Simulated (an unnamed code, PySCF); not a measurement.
# How long does CCSD(T) take for C5H6Se?

C5H6Se (SMILES C#CC1CC[Se]1) has 12 atoms, and is taken here as neutral and with spin multiplicity 1. A run at the CCSD(T)/def2-SVP level (132 basis functions) needed 23 s in the unnamed code, on 4 threads of an Arm Neoverse V1.

Neighbour distances: C–Se 2.00 to 2.03 Å, C–C 1.21 to 1.55 Å, C–H 1.07 to 1.10 Å. Single points, run with the unnamed code. Hardware for each run: 4 threads of an Arm Neoverse V1.

| Method | Basis | Energy (hartree) | Correlation energy (hartree) | Wall time | Notes |
| --- | --- | --- | --- | --- | --- |
| MP2 | def2-TZVPP (287 functions) | −2593.72943 | −1.07900 | 7.5 s | 14 frozen orbitals |
| CCSD(T) | def2-SVP (132 functions) | −2593.11429 | −0.97678 | 23 s | 14 frozen orbitals |

No cost ratio is given, since the runs differ in settings.

Another geometry was used too. Neighbour distances: C–Se 1.99 to 2.03 Å, C–C 1.20 to 1.54 Å, C–H 1.05 to 1.09 Å. TDDFT calculation with polarisability and fields on a grid, run with PySCF 2.14.0 (with in-house routines). Settings: def2-SVPD (189 functions); density fitting; PBE0 (6 singlets and 2 triplets). Result: lowest singlet excitation 3.53 eV, HOMO–LUMO gap 5.13 eV.

Neighbour distances: C–Se 1.99 to 2.03 Å, C–C 1.20 to 1.54 Å, C–H 1.05 to 1.09 Å. Single point, run with the unnamed code. Settings: def2-SVP (132 functions); no search from other starts. r²SCAN-D4 took 2.0 s on 4 threads of an Arm Neoverse V1. Result: energy −2595.03404 hartree.

The CCSD(T)/def2-SVP run was launched with `dft run input.yaml --threads 4 --pin off --max-ram 7830MiB --events-out events.jsonl --progress --plain --runs-dir runs`.

Times are wall-clock times, each measured once on a host shared with other jobs, which makes it rough. The unnamed code was a development build of December 2026, and later builds may differ in speed. Unless noted, its times include a search for a lower state from other starts. Results belong to these settings; their convergence is not shown here.
